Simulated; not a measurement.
# How long does HSE06 take for GaAl7O12?

The system is a periodic cell of composition GaAl7O12. A run at the HSE06 level (120 atoms, 1×1×1 shifted k mesh) needed 63 s, on one NVIDIA H100 GPU and 4 threads of an AMD EPYC 7R13 (Zen 3). Every run below took under five minutes.

Cell: 120 atoms, space group Pm, edges of 11.866, 8.795 and 11.314 Å, angles of 90°, 104° and 90°, 9.55 Å³ per atom. Single point with forces, populations, fields on a grid and analysis of states, computed with an electronic-structure code. Settings: plane waves to 420 eV with PAW; a 1×1×1 shifted k mesh; no spin polarisation; symmetry off. HSE06 took 63 s on one NVIDIA H100 GPU and 4 threads of an AMD EPYC 7R13 (Zen 3). Result: gap 6.56 eV, largest force 0.179 eV/Å.

Starting cell: 120 atoms, space group P1, edges of 11.868, 8.804 and 11.312 Å, angles of 90°, 104° and 90°, 9.56 Å³ per atom. Relaxation of the atoms and part of the cell, computed with an electronic-structure code. Further output: populations. Settings: plane waves to 420 eV with PAW; a 1×1×1 shifted k mesh; no spin polarisation; symmetry off. PBEsol took 24 s on one NVIDIA H100 GPU and 4 threads of an AMD EPYC 7R13 (Zen 3). Result: relaxed volume 9.55 Å³/atom, gap 4.61 eV.

The HSE06 run was launched with `dft run in.yaml --threads 4 --pin off --max-ram 61750MiB --runs-dir r --events-out ev --progress --plain --backend cuda --devices 0, --max-vram 37GiB`.

Times are wall-clock times, each measured once on a shared host, where other jobs can slow it. Other jobs may have used the GPU too. The times of the program are those of a development build of December 2026. Gaps are read on the k mesh, which can miss the band edges. The 1×1×1 mesh is coarse, and a denser one would cost more. Results belong to these settings; their convergence is not shown here.
